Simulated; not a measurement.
Timings for MgZn2O3: PBE, HSE06 and more

The system is a crystal of composition MgZn2O3. A run at the HSE06 level (6 atoms, 10×10×10 k mesh) needed 4.7 min, on 4 threads of an Arm Neoverse V2. Every run below took under five minutes.

Cell: 6 atoms, space group I4/mmm, edges of 6.800 Å, angles of 154.1°, 154.1° and 37°, 9.99 Å³ per atom. Single points, run with an electronic-structure code. Settings: no spin polarisation.

Method  Basis        k mesh    Gap (eV)  Pressure (GPa)  Largest force (eV/Å)  Wall time  Hardware                                        Notes
PBE     PAW, 420 eV  8×8×8     1.44      0.0             0.001                 1.5 s      4 threads, Intel Xeon 6975P-C (Granite Rapids)  also forces and stress
r²SCAN  PAW, 500 eV  12×12×12  2.07      –               –                     5.2 s      4 threads, Intel Xeon 6975P-C (Granite Rapids)  started from an earlier run; also analysis of states
HSE06   PAW, 420 eV  10×10×10  3.17      −6.4            0.041                 4.7 min    4 threads, Arm Neoverse V2                      also forces, stress, DOS, populations and fields on a grid

No ratio to PBE is drawn for r²SCAN or HSE06, since the runs differ in hardware or settings.

The HSE06 run was launched with:
    dft run input.yaml --threads 4 --pin off --max-ram 8192MiB --backend cpu --events-out ev --progress --plain --runs-dir out

Times are wall-clock times, each measured once on a shared host, where other jobs can slow it. The times of the program are those of a development build of December 2026. Gaps are read on the k mesh, which can miss the band edges. The results hold for the settings shown, and need not be converged.
